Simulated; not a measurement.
What PBE and CCSD(T) cost for C3H6Sn

C3H6Sn has 10 atoms, and is taken here as neutral and with spin multiplicity 1. A run at the CCSD(T)/def2-TZVPP level (227 basis functions) finished in 1.8 min, on 4 threads of an Arm Neoverse V2.

Neighbour distances: Sn–C 2.13 to 2.57 Å, C–C 1.34 to 1.51 Å, Sn–H 1.71 Å, C–H 1.08 to 1.09 Å. Single points, computed with an electronic-structure code. Settings: core potential. Hardware for each run: 4 threads of an Arm Neoverse V2.

Method     Basis                       Energy (hartree)  Correlation energy (hartree)  HOMO–LUMO gap (eV)  Dipole (D)  Wall time  Notes
PBE-D4     def2-TZVPP (227 functions)  −332.03512        –                             5.32                0.41        1.9 s      also forces
r²SCAN-D4  def2-TZVPP (227 functions)  −332.20295        –                             5.81                0.40        3.6 s      also forces
B3LYP-D4   def2-TZVPP (227 functions)  −332.28619        –                             6.67                0.36        3.4 s      also forces
PBE0-D4    def2-TZVPP (227 functions)  −332.06070        –                             7.14                –           2.2 s
ωB97X-V    def2-TZVPP (227 functions)  −332.14365        –                             11.19               –           6.0 s
B2PLYP     def2-TZVPP (227 functions)  −331.87332        –                             –                   –           4.2 s      7 frozen orbitals
MP2        def2-QZVPP (433 functions)  −331.48415        −1.06697                      –                   –           18 s       7 frozen orbitals
CCSD(T)    def2-TZVPP (227 functions)  −331.29446        −0.88426                      –                   –           1.8 min    7 frozen orbitals

On like hardware and at like settings, r²SCAN-D4/def2-TZVPP took about 1.9 times as long as PBE-D4/def2-TZVPP, and B3LYP-D4/def2-TZVPP about 1.7 times. No ratio to PBE-D4/def2-TZVPP is drawn for the other higher levels, since the runs differ in settings.

The CCSD(T)/def2-TZVPP run was launched with:
    dft run in.yaml --threads 4 --pin off --events-out ev --progress --plain --max-ram 10444MiB

Times are wall-clock times, each measured once on a shared host, where other jobs can slow it. The program was a development build of December 2026, and later builds may differ in speed. Unless noted, its times include a search for a lower state from other starts. The results hold for the settings shown, and need not be converged.
